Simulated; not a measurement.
# Timings for C5H6ClFO2: r²SCAN, CCSD(T) and more

C5H6ClFO2 (SMILES CC(=O)OCC=C(F)Cl) has 15 atoms, and is taken here as neutral and with spin multiplicity 1. A run at the CCSD(T)/def2-SVP level (160 basis functions) finished in 66 s, on 4 threads of an Arm Neoverse V1. Every run below took under five minutes.

Neighbour distances include: C–Cl 1.73 Å, C–F 1.34 Å, C–O 1.22 to 1.45 Å, C–C 1.34 to 1.51 Å. Single points, computed with an electronic-structure code. Each run used 4 threads of an Arm Neoverse V1.

| Method | Basis | Energy (hartree) | Correlation energy (hartree) | Wall time | Notes |
| --- | --- | --- | --- | --- | --- |
| MP2 | def2-TZVPP (374 functions) | −903.37682 | −1.70897 | 14 s | 13 frozen orbitals |
| CCSD(T) | def2-SVP (160 functions) | −902.43728 | −1.45162 | 66 s | 13 frozen orbitals |

No cost ratio is given, since the runs differ in settings.

Another geometry was used too. Neighbour distances include: C–Cl 1.71 Å, C–F 1.34 Å, C–O 1.20 to 1.43 Å, C–C 1.32 to 1.50 Å. Single point, computed with an electronic-structure code. Settings: def2-SVP (160 functions); no search from other starts. r²SCAN-D4 took 2.4 s on 4 threads of an Arm Neoverse V1. Result: energy −903.88314 hartree.

The CCSD(T)/def2-SVP run was launched with `dft run input.yaml --threads 4 --pin off --max-ram 7830MiB --events-out events.jsonl --progress --plain --runs-dir runs`.

Each time is the wall time of a single run on a shared host, where other jobs can slow it. The times of the program are those of a development build of December 2026. Unless noted, its times include a search for a lower state from other starts. The results hold for the settings shown, and need not be converged.
